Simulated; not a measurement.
# How long does r²SCAN take for CH5FSi2?

CH5FSi2 (SMILES [CH2][SiH](F)[SiH2+]) has 9 atoms, and is taken here with a charge of +1 and with spin multiplicity 2. A run at the r²SCAN-D4/def2-SVP level (89 basis functions) needed 4.8 s, on 1 thread of an Intel Xeon Platinum 8259CL (Cascade Lake). Every run below took under ten seconds.

Neighbour distances include: Si–Si 2.42 Å, Si–F 1.60 Å, Si–C 1.83 Å, Si–H 1.46 to 1.47 Å. Single points, run with an electronic-structure code. Settings: unrestricted. Each run used 1 thread of an Intel Xeon Platinum 8259CL (Cascade Lake).
- r²SCAN-D4 (def2-SVP, 89 functions; no search from other starts): 4.8 s; energy −719.18855 hartree
- HF (STO-3G, 33 functions): 0.44 s; energy −709.32468 hartree

No ratio is drawn from the two times, since the runs differ in settings.

The r²SCAN-D4/def2-SVP run was launched with `dft run input.yaml --threads 1 --pin off --max-ram 2610MiB --events-out events.jsonl --progress --plain --runs-dir runs`.

Each time is the wall time of a single run on a host shared with other jobs, which makes it rough. The times of the program are those of a development build of December 2026. Unless noted, its times include a search for a lower state from other starts. The results hold for the settings shown, and need not be converged.
